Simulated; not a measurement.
# TiS2: results and run times by method

The system is a crystal of composition TiS2. A run at the HSE06 level (3 atoms, 6×6×6 k mesh) needed 12 min, on 2 threads of an Intel Xeon at 2.5 GHz (Skylake/Cascade Lake).

Cell: 3 atoms, space group R3m, edges of 6.348 Å, angles of 30.5°, 19.42 Å³ per atom. Single points with forces and stress, run with an electronic-structure code. Settings: no spin polarisation.
- PBE (plane waves to 420 eV with PAW; 6×6×6 mesh): 1.6 s on 4 threads of an Arm Neoverse N1; no gap, pressure 1.7 GPa, largest force 0.097 eV/Å
- r²SCAN (plane waves to 500 eV with PAW; 10×10×10 mesh; also bands on a path and fields on a grid): 51 s on 2 threads of an Intel Xeon at 2.5 GHz (Skylake/Cascade Lake); gap 0.14 eV, pressure 0.9 GPa, largest force 0.044 eV/Å
- HSE06 (plane waves to 420 eV with PAW; 6×6×6 mesh; also bands on a path): 12 min on 2 threads of an Intel Xeon at 2.5 GHz (Skylake/Cascade Lake); gap 0.72 eV, pressure −0.3 GPa, largest force 0.321 eV/Å
- PBE0 (plane waves to 420 eV with PAW; 6×6×6 mesh; also bands on a path): 7.9 min on 2 threads of an Intel Xeon at 2.5 GHz (Skylake/Cascade Lake); gap 1.40 eV, pressure −0.5 GPa, largest force 0.337 eV/Å

No ratio to PBE is drawn for r²SCAN, HSE06 or PBE0, since the runs differ in hardware and settings. HSE06 gives a gap of 0.72 eV where PBE gives none.

Starting cell: 3 atoms, space group R3m, edges of 6.073 Å, angles of 31.6°, 18.18 Å³ per atom. Relaxations of cell and atoms, computed with an electronic-structure code. Settings: an 8×8×8 k mesh; no spin polarisation. Each run used 2 threads of an Intel Xeon at 2.5 GHz (Skylake/Cascade Lake).
- PBE-D4 (plane waves to 420 eV with PAW): 42 s; relaxed volume 18.70 Å³/atom, no gap
- r²SCAN+rVV10 (plane waves to 500 eV with PAW; also fields on a grid): 4.6 min; relaxed volume 19.42 Å³/atom, gap 0.14 eV

No cost ratio is given, since the runs differ in settings.

The HSE06 run was launched with `dft run input.yaml --threads 2 --pin off --max-ram 2211MiB --backend cpu --events-out ev --progress --plain --runs-dir out`.

Times are wall-clock times, each measured once on a host shared with other jobs, which makes it rough. The times of the program are those of a development build of December 2026. Gaps are read on the k mesh, which can miss the band edges. The results hold for the settings shown, and need not be converged.
